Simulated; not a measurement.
# What HF and r²SCAN cost for AlSiH3F2

AlSiH3F2 (SMILES F[Si+](F)[AlH3-]) has 7 atoms, and is taken here as neutral and with spin multiplicity 1. A run at the r²SCAN-D4/def2-SVP level (79 basis functions) finished in 2.0 s, on 1 thread of an AMD EPYC 7R43 (Zen 3). Every run below took under ten seconds.

Neighbour distances: Al–Si 2.49 Å, Si–F 1.59 to 1.60 Å, Al–H 1.57 to 1.58 Å. Single points, computed with an electronic-structure code. Each one ran with 1 thread of an AMD EPYC 7R43 (Zen 3).
- r²SCAN-D4 (def2-SVP, 79 functions; no search from other starts): 2.0 s; energy −732.98047 hartree, HOMO–LUMO gap 2.88 eV
- HF (STO-3G, 31 functions): 0.24 s; energy −722.41066 hartree

No cost ratio is given, since the runs differ in settings.

The r²SCAN-D4/def2-SVP run was launched with `dft run input.yaml --threads 1 --pin off --max-ram 2610MiB --events-out events.jsonl --progress --plain --runs-dir runs`.

Each time is the wall time of a single run on a host shared with other jobs, which makes it rough. The program was a development build of December 2026, and later builds may differ in speed. Unless noted, its times include a search for a lower state from other starts. The results hold for the settings shown, and need not be converged.
